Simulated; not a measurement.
What r²SCAN and CCSD(T) cost for C2H9BSi3

C2H9BSi3 (SMILES B[SiH](C#C)[SiH2][SiH3]) has 15 atoms, and is taken here as neutral and with spin multiplicity 1. A run at the CCSD(T)/def2-SVP level (141 basis functions) took 63 s, on 2 threads of an Intel Xeon at 2.5 GHz (Skylake/Cascade Lake). Every run below took under five minutes.

Neighbour distances include: Si–Si 2.34 to 2.40 Å, Si–C 1.83 Å, B–Si 1.94 Å, C–C 1.22 Å. Single points, run with an electronic-structure code. Each run used 2 threads of an Intel Xeon at 2.5 GHz (Skylake/Cascade Lake).

Method   Basis                       Energy (hartree)  Correlation energy (hartree)  Wall time  Notes
MP2      def2-TZVPP (345 functions)  −973.20491        −0.78489                      54 s       18 frozen orbitals
CCSD(T)  def2-SVP (141 functions)    −972.74934        −0.75119                      63 s       18 frozen orbitals

No ratio is drawn from the two times, since the runs differ in settings.

Another geometry was used too. Neighbour distances include: Si–Si 2.31 to 2.36 Å, Si–C 1.86 Å, B–Si 1.94 Å, C–C 1.20 Å. Single point, computed with an electronic-structure code. Settings: def2-SVP (141 functions); no search from other starts. r²SCAN-D4 took 8.1 s on 2 threads of an Intel Xeon at 2.5 GHz (Skylake/Cascade Lake). Result: energy −974.33706 hartree, HOMO–LUMO gap 3.39 eV.

The CCSD(T)/def2-SVP run was launched with:
    dft run input.yaml --threads 2 --pin off --max-ram 5220MiB --events-out events.jsonl --progress --plain --runs-dir runs

Each time is the wall time of a single run on a host shared with other jobs, which makes it rough. The program was a development build of December 2026, and later builds may differ in speed. Unless noted, its times include a search for a lower state from other starts. The results hold for the settings shown, and need not be converged.
